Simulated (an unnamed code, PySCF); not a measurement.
# The cost of calculations on C4H4F2O3

C4H4F2O3 (SMILES O=C1OCC(C(F)F)O1) has 13 atoms, and is taken here as neutral and with spin multiplicity 1. A run at the CCSD(T)/def2-SVP level (146 basis functions) took 44 s in the unnamed code, on 4 threads of an Arm Neoverse V2.

Neighbour distances: C–F 1.36 Å, C–O 1.19 to 1.42 Å, C–C 1.53 to 1.54 Å, C–H 1.10 Å. Single points, computed with the unnamed code. Hardware for each run: 4 threads of an Arm Neoverse V2.

| Method | Basis | Energy (hartree) | Correlation energy (hartree) | Wall time | Notes |
| --- | --- | --- | --- | --- | --- |
| MP2 | def2-TZVPP (335 functions) | −579.34345 | −1.81728 | 7.8 s | 9 frozen orbitals |
| CCSD(T) | def2-SVP (146 functions) | −578.33226 | −1.50407 | 44 s | 9 frozen orbitals |

No ratio is drawn from the two times, since the runs differ in settings.

Another geometry was used too. Neighbour distances: C–F 1.35 Å, C–O 1.18 to 1.41 Å, C–C 1.54 to 1.55 Å, C–H 1.09 to 1.10 Å. TDDFT calculation with polarisability and fields on a grid, run with PySCF 2.14.0 (with in-house routines). Settings: def2-SVPD (227 functions); density fitting; PBE0 (6 singlets and 2 triplets). Result: lowest singlet excitation 7.21 eV, HOMO–LUMO gap 9.25 eV.

Neighbour distances: C–F 1.35 Å, C–O 1.18 to 1.41 Å, C–C 1.54 to 1.55 Å, C–H 1.09 to 1.10 Å. Single point, computed with the unnamed code. Settings: def2-SVP (146 functions); no search from other starts. r²SCAN-D4 took 1.7 s on 4 threads of an Arm Neoverse V2. Result: energy −579.48252 hartree.

The CCSD(T)/def2-SVP run was launched with `dft run input.yaml --threads 4 --pin off --max-ram 7830MiB --events-out events.jsonl --progress --plain --runs-dir runs`.

Each time is the wall time of a single run on a shared host, where other jobs can slow it. The times of the unnamed code are those of a development build of December 2026. Unless noted, its times include a search for a lower state from other starts. Results belong to these settings; their convergence is not shown here.
